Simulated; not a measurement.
# How long does PBE0 take for Be6?

Be6 has 6 atoms, and is taken here as neutral and with spin multiplicity 3, which need not be its ground state. A run at the PBE0/def2-TZVPD level (132 basis functions) finished in 4.2 s, on 4 threads of an Arm Neoverse V2. Every run below took under ten seconds.

Neighbour distances: Be–Be 1.96 to 2.35 Å. Single points, computed with an electronic-structure code. Settings: def2-TZVPD (132 functions); unrestricted; no search from other starts. Hardware for each run: 4 threads of an Arm Neoverse V2.

| Method | Energy (hartree) | Wall time | Notes |
| --- | --- | --- | --- |
| PBE | −88.05540 | 3.1 s | started from an earlier run |
| r²SCAN | −88.17607 | 7.0 s | started from an earlier run |
| PBE0 | −88.07532 | 4.2 s |  |

No ratio to PBE is drawn for r²SCAN or PBE0, because of different settings or a start from an earlier run.

The PBE0 run was launched with `dft run in.yaml --threads 4 --pin off --events-out ev --progress --plain --max-ram 3916MiB`.

Times are wall-clock times, each measured once on a host shared with other jobs, which makes it rough. The times of the program are those of a development build of December 2026. Results belong to these settings; their convergence is not shown here.
